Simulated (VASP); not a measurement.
# How long does r²SCAN take for MgRuAl4?

The system is a crystal of composition MgRuAl4. A run at the r²SCAN level (12 atoms, 7×7×7 k mesh) took 22 min in VASP, with 1 MPI rank on an Intel Xeon.

Cell: 12 atoms, space group I4/mcm, edges of 5.890, 5.890 and 6.415 Å, angles of 62.7°, 62.7° and 90°, 14.11 Å³ per atom. Single point with forces and stress, computed with VASP 6.6.1. Settings: plane waves to 600 eV with PAW (Al, Mg, Ru_pv); a 7×7×7 k mesh; no spin polarisation. PBE took 4.7 min with 1 MPI rank on an Intel Xeon (Emerald Rapids). Result: no gap, pressure 30.1 GPa, largest force 0.319 eV/Å.

Another cell: 12 atoms, space group I4/mcm, edges of 5.886, 5.886 and 6.412 Å, angles of 62.7°, 62.7° and 90°, 14.08 Å³ per atom. Single point with forces, stress and fields on a grid, computed with VASP 6.6.1. Settings: plane waves to 660 eV with PAW (Al, Mg, Ru_pv); a 7×7×7 k mesh; no spin polarisation. r²SCAN took 22 min with 1 MPI rank on an Intel Xeon. Result: no gap, pressure 28.3 GPa, largest force 0.450 eV/Å.

The time of r²SCAN includes a first step with PBE, which took 6.7 min.

Each step of the r²SCAN run was launched with `mpirun -np 1 vasp_std > vasp.out`.

Each time is the wall time of a single run on a shared host, where other jobs can slow it. Results belong to these settings; their convergence is not shown here.
